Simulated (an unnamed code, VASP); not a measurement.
# What PBE and HSE06 cost for Sn2S2

The system is a slab of composition Sn2S2. A run at the HSE06 level (4 atoms, 4×4×1 k mesh) needed 78 s in the unnamed code, on one NVIDIA H100 GPU and 2 threads of an AMD EPYC 7R13 (Zen 3).

Cell: 4 atoms, edges of 4.488, 3.949 and 28.657 Å, angles of 90°. Single points with forces, stress and bands on a path, computed with the unnamed code. Settings: no spin polarisation.

| Method | Basis | k mesh | Gap (eV) | Largest force (eV/Å) | Wall time | Hardware | Notes |
| --- | --- | --- | --- | --- | --- | --- | --- |
| PBE | PAW, 420 eV | 6×6×1 | 1.78 | 0.234 | 12 s | 2 threads, AMD EPYC 7R13 (Zen 3) | also fields on a grid |
| r²SCAN | PAW, 500 eV | 6×6×1 | 2.09 | 0.001 | 25 s | 2 threads, AMD EPYC 7R13 (Zen 3) |  |
| HSE06 | PAW, 420 eV | 4×4×1 | 2.48 | 0.082 | 78 s | 1 × NVIDIA H100 + 2 threads, AMD EPYC 7R13 (Zen 3) |  |

No ratio to PBE is drawn for r²SCAN or HSE06, since the runs differ in hardware or settings.

The cell is the same as above. Single points with forces and stress, run with VASP 6.6.1. Settings: no spin polarisation.

| Method | Basis | k mesh | Gap (eV) | Largest force (eV/Å) | Hardware | Notes |
| --- | --- | --- | --- | --- | --- | --- |
| PBE | PAW (S, Sn_d), 400 eV | 6×6×1 | 1.78 | 0.239 | 1 MPI rank, Intel Xeon | also fields on a grid |
| r²SCAN | PAW (S, Sn_d), 440 eV | 6×6×1 | 2.09 | 0.014 | 1 MPI rank, AMD EPYC (Zen 5) |  |
| HSE06 | PAW (S, Sn_d), 400 eV | 4×4×1 | 2.46 | 0.083 | 1 MPI rank, AMD EPYC (Zen 4) | also fields on a grid |

Each step of the HSE06 (VASP) run was launched with `mpirun -np 1 vasp_std > vasp.out`.

Each time is the wall time of a single run on a host shared with other jobs, which makes it rough. Other jobs may have used the GPU too. The unnamed code was a development build of December 2026, and later builds may differ in speed. Gaps lie between the cell's highest filled and lowest empty level on the k mesh. The results hold for the settings shown, and need not be converged.
